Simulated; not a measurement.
# Timings for Al2SiH6S: HSE06 and B2GP-PLYP

Al2SiH6S has 10 atoms, and is taken here with a charge of +1 and with spin multiplicity 2. A run at the B2GP-PLYP/cc-pVTZ-DK level (220 basis functions) finished in 71 s, on 2 threads of an Arm Neoverse V1. Every run below took under five minutes.

Neighbour distances: Al–S 2.15 to 2.24 Å, Al–Si 2.46 Å, Si–H 1.48 to 1.54 Å, Al–H 1.58 to 1.59 Å. Single point with forces, computed with an electronic-structure code. Settings: cc-pVTZ-DK (220 functions); unrestricted. B2GP-PLYP (20 frozen orbitals) took 71 s on 2 threads of an Arm Neoverse V1. Result: energy −1177.81696 hartree.

Another geometry was used too. Neighbour distances: Al–S 2.26 to 2.35 Å, Al–Si 2.58 Å, Si–H 1.56 to 1.61 Å, Al–H 1.66 to 1.67 Å. The geometry need not be a minimum. Single point with forces, run with an electronic-structure code. Settings: pcseg-2 (220 functions); unrestricted. HSE06-D3(BJ)-ATM took 28 s on 2 threads of an Arm Neoverse V1. Result: energy −1175.39719 hartree.

The B2GP-PLYP/cc-pVTZ-DK run was launched with `dft run in.yaml --threads 2 --pin off --events-out ev --progress --plain --max-ram 4352MiB`.

Each time is the wall time of a single run on a host shared with other jobs, which makes it rough. The times of the program are those of a development build of December 2026. Unless noted, its times include a search for a lower state from other starts. Results belong to these settings; their convergence is not shown here.
